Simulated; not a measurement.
# How long does CCSD(T) take for C2H7AlS2Zn?

C2H7AlS2Zn has 13 atoms, and is taken here as neutral and with spin multiplicity 1. A run at the CCSD(T)/def2-TZVPP level (350 basis functions) needed 5.5 s, on one NVIDIA H100 GPU and 4 threads of an AMD EPYC 7R13 (Zen 3).

Neighbour distances include: Zn–S 2.15 to 2.17 Å, Al–S 2.19 Å, Al–C 1.95 to 1.96 Å, S–H 1.34 Å. The geometry need not be a minimum. Single points, run with an electronic-structure code. Each run used one NVIDIA H100 GPU and 4 threads of an AMD EPYC 7R13 (Zen 3).

| Method | Basis | Energy (hartree) | Correlation energy (hartree) | HOMO–LUMO gap (eV) | Wall time | Notes |
| --- | --- | --- | --- | --- | --- | --- |
| LDA | def2-TZVPP (350 functions) | −2891.38816 | – | – | 2.3 s |  |
| PBE-D4 | def2-TZVPP (350 functions) | −2897.98898 | – | – | 2.4 s |  |
| B97M-V | def2-TZVPP (350 functions) | −2898.23055 | – | – | 4.1 s |  |
| r²SCAN-D4 | def2-TZVPP (350 functions) | −2898.70378 | – | – | 2.4 s |  |
| B3LYP-D4 | def2-TZVPP (350 functions) | −2898.97392 | – | – | 2.9 s |  |
| PBE0-D4 | def2-TZVPP (350 functions) | −2898.11205 | – | 6.49 | 3.2 s |  |
| ωB97M-V | def2-TZVPP (350 functions) | −2898.63608 | – | – | 4.1 s |  |
| B2PLYP | def2-TZVPP (350 functions) | −2898.11169 | – | – | 3.2 s | 26 frozen orbitals |
| MP2 | def2-QZVPP (634 functions) | −2896.26135 | −1.38563 | – | 3.0 s | 26 frozen orbitals |
| RPA@PBE | def2-TZVPP (350 functions) | −2896.67717 | −1.97225 | – | 2.5 s | 26 frozen orbitals |
| CCSD(T) | def2-TZVPP (350 functions) | −2896.15598 | −1.35542 | – | 5.5 s | 26 frozen orbitals |

No ratio to PBE-D4/def2-TZVPP is drawn for the higher levels, because of different settings or a GPU on a shared host.

The CCSD(T)/def2-TZVPP run was launched with `dft run in.yaml --threads 4 --pin off --events-out ev --progress --plain --max-ram 63488MiB --backend cuda --devices 0, --max-vram 37GiB`.

Times are wall-clock times, each measured once on a shared host, where other jobs can slow it. Other jobs may have used the GPU too. The times of the program are those of a development build of December 2026. Unless noted, its times include a search for a lower state from other starts. The results hold for the settings shown, and need not be converged.
